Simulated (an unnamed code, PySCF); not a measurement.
# What PBE and full CI cost for AlHOCl

AlHOCl (SMILES [O][AlH][Cl]) has 4 atoms, and is taken here as neutral and with spin multiplicity 4, which need not be its ground state. A run at the full CI/STO-3G level (24 basis functions) needed 7.2 s in the unnamed code, on 1 thread of an Arm Neoverse V1.

Neighbour distances: Al–Cl 2.08 Å, Al–O 1.73 Å, Al–H 1.57 Å. Single points, computed with the unnamed code. Settings: STO-3G (24 functions); unrestricted. Hardware for each run: 1 thread of an Arm Neoverse V1.

| Method | Energy (hartree) | Correlation energy (hartree) | Wall time | Notes |
| --- | --- | --- | --- | --- |
| PBE | −768.82837 | – | 8.1 s |  |
| SVWN5 | −766.09017 | – | 3.6 s |  |
| r²SCAN | −769.20304 | – | 36 s |  |
| HF | −767.87746 | – | 0.54 s |  |
| B3LYP | −769.24913 | – | 8.1 s |  |
| HSE06 | −768.92558 | – | 5.4 s |  |
| ωB97M-V | −769.31056 | – | 80 s |  |
| B2PLYP | −768.86365 | – | 5.4 s | 11 frozen orbitals |
| MP2 | −767.90320 | −0.02574 | 0.62 s | 11 frozen orbitals |
| RPA@PBE | −767.98974 | −0.20421 | 11 s | 11 frozen orbitals |
| CCSD(T) | −767.92045 | −0.04299 | 0.85 s | 11 frozen orbitals |
| CCSDT | −767.92091 | −0.04346 | 2.0 s | 11 frozen orbitals |
| CCSDT(Q) | −767.92092 | −0.04346 | 2.4 s | 11 frozen orbitals |
| CCSDTQ | −767.92092 | −0.04347 | 1.7 min | 11 frozen orbitals |
| full CI | −767.92090 | – | 7.2 s | 11 frozen orbitals |

No ratio to PBE is drawn for the higher levels, because of different settings or searches for a lower state. CCSDTQ lies 0.47 millihartree below CCSD(T).

The geometry is the same as above. Single points, computed with PySCF 2.14.0. Settings: STO-3G (24 functions); unrestricted. Hardware for each run: 1 thread of an Intel Xeon Platinum 8375C (Ice Lake).

| Method | Energy (hartree) | Correlation energy (hartree) | Dipole (D) | Notes |
| --- | --- | --- | --- | --- |
| PBE | −768.82837 | – | 2.83 |  |
| r²SCAN | −769.20301 | – | 3.47 |  |
| B3LYP | −769.23309 | – | 3.82 |  |
| B2PLYP | −768.84505 | – | – | 11 frozen orbitals |
| MP2 | −767.87587 | −0.02473 | – | 11 frozen orbitals |

The full CI run was launched with `dft run input.yaml --threads 1 --pin off --max-ram 2610MiB --events-out events.jsonl --progress --plain --runs-dir runs`.

Times are wall-clock times, each measured once on a host shared with other jobs, which makes it rough. The times of the unnamed code are those of a development build of December 2026. Unless noted, its times include a search for a lower state from other starts. Results belong to these settings; their convergence is not shown here.
